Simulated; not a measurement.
# The cost of calculations on C2H7GaO

C2H7GaO has 11 atoms, and is taken here as neutral and with spin multiplicity 3, which need not be its ground state. A run at the PBE0-D4/def2-TZVP level (183 basis functions) took 3.5 s, on 4 threads of an Intel Xeon 6975P-C (Granite Rapids). Every run below took under ten seconds.

Neighbour distances: Ga–O 1.80 Å, Ga–C 1.96 to 1.97 Å, O–H 0.96 Å, C–H 1.10 Å. Single points, run with an electronic-structure code. Settings: def2-TZVP (183 functions); unrestricted; no search from other starts. Each run used 4 threads of an Intel Xeon 6975P-C (Granite Rapids).

| Method | Energy (hartree) | Wall time | Notes |
| --- | --- | --- | --- |
| PBE-D4 | −2079.92936 | 2.5 s | started from an earlier run |
| r²SCAN-D4 | −2080.31334 | 7.0 s | started from an earlier run |
| PBE0-D4 | −2079.97017 | 3.5 s |  |

No ratio to PBE-D4 is drawn for r²SCAN-D4 or PBE0-D4, because of different settings or a start from an earlier run.

The PBE0-D4 run was launched with `dft run in.yaml --threads 4 --pin off --events-out ev --progress --plain --max-ram 3916MiB`.

Times are wall-clock times, each measured once on a shared host, where other jobs can slow it. The program was a development build of December 2026, and later builds may differ in speed. The results hold for the settings shown, and need not be converged.
